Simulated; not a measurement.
Cu65O32 at 3 levels of theory: results, times and hardware

The system is a supercell of composition Cu65O32 with a charge of +1 per cell. A run at the HSE06 level (97 atoms, 1×1×1 k mesh) finished in 19 s, on one NVIDIA H100 GPU and 4 threads of an AMD EPYC 7R13 (Zen 3). Every run below took under a minute.

Cell: 97 atoms, edges of 12.159 Å, angles of 60°, 13.11 Å³ per atom. Single points with forces, computed with an electronic-structure code. Settings: no spin polarisation. Hardware for each run: one NVIDIA H100 GPU and 4 threads of an AMD EPYC 7R13 (Zen 3).

Method  Basis                         k mesh         Gap (eV)  Largest force (eV/Å)  Wall time
PBE     PAW (an earlier set), 420 eV  1×1×1 shifted  0.47      0.030                 2.9 s
r²SCAN  PAW (an earlier set), 500 eV  1×1×1          0.58      0.094                 3.2 s
HSE06   PAW (an earlier set), 420 eV  1×1×1          1.76      0.237                 19 s

No ratio to PBE is drawn for r²SCAN or HSE06, since the runs differ in settings.

Each time is the wall time of a single run on a host shared with other jobs, which makes it rough. Other jobs may have used the GPU too. The times of the program are those of a development build of December 2026. Gaps lie between the cell's highest filled and lowest empty level on the k mesh. Results belong to these settings; their convergence is not shown here.
